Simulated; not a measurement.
# C2H7N: results and run times by method

C2H7N has 10 atoms, and is taken here as neutral and with spin multiplicity 1. A run at the CCSD(T)/def2-TZVPP level (191 basis functions) finished in 53 s, on 2 threads of an Arm Neoverse V1. Every run below took under a minute.

Neighbour distances: C–N 1.47 to 1.51 Å, N–H 1.02 to 1.03 Å, C–H 1.09 to 1.10 Å. Single points, run with an electronic-structure code. Settings: def2-TZVPP (191 functions). Each run used 2 threads of an Arm Neoverse V1.

| Method | Energy (hartree) | Correlation energy (hartree) | HOMO–LUMO gap (eV) | Wall time | Notes |
| --- | --- | --- | --- | --- | --- |
| PBE-D4 | −134.93823 | – | – | 1.8 s |  |
| r²SCAN-D4 | −135.03221 | – | – | 3.8 s |  |
| B3LYP-D4 | −135.13439 | – | – | 2.5 s |  |
| PBE0-D4 | −134.95512 | – | 4.34 | 2.6 s |  |
| ωB97M-V | −135.03916 | – | – | 8.0 s |  |
| CCSD(T) | −134.83246 | −0.63799 | – | 53 s | 3 frozen orbitals |

With matching settings and hardware, r²SCAN-D4 took about 2.1 times as long as PBE-D4, ωB97M-V about 4.5 times and CCSD(T) about 29 times.

The CCSD(T) run was launched with `dft run in.yaml --threads 2 --pin off --events-out ev --progress --plain --max-ram 4352MiB`.

Each time is the wall time of a single run on a host shared with other jobs, which makes it rough. The times of the program are those of a development build of December 2026. Unless noted, its times include a search for a lower state from other starts. Results belong to these settings; their convergence is not shown here.
